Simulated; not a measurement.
What PBE and B3LYP cost for C2H6AlN

C2H6AlN has 10 atoms, and is taken here as neutral and with spin multiplicity 1. A geometry optimisation at the B3LYP-D4/def2-SVP level (90 basis functions) finished in 16 s, on 2 threads of an Intel Xeon 6975P-C (Granite Rapids).

Neighbour distances at the start include: Al–C 1.95 to 1.98 Å, C–N 1.44 Å, C–C 1.64 Å, Al–H 1.57 Å. Geometry optimisation, computed with an electronic-structure code. Settings: def2-SVP (90 functions); unrestricted. B3LYP-D4 took 16 s on 2 threads of an Intel Xeon 6975P-C (Granite Rapids). Result: energy −376.77073 hartree, dipole 1.52 D.

Neighbour distances at the start include: Al–C 2.00 to 2.01 Å, C–N 1.40 Å, C–C 1.51 Å, Al–H 1.53 Å. Geometry optimisation, run with an electronic-structure code. Settings: def2-SVP (90 functions). PBE-D4 took 17 s on 2 threads of an AMD EPYC 7B13 (Zen 3). Result: energy −376.45934 hartree, dipole 2.45 D.

The B3LYP-D4 run was launched with:
    dft run input.yaml --threads 2 --pin off --max-ram 3072MiB --backend cpu --events-out ev --progress --plain --runs-dir out

Each time is the wall time of a single run on a host shared with other jobs, which makes it rough. The program was a development build of December 2026, and later builds may differ in speed. Unless noted, its times include a search for a lower state from other starts. The results hold for the settings shown, and need not be converged.
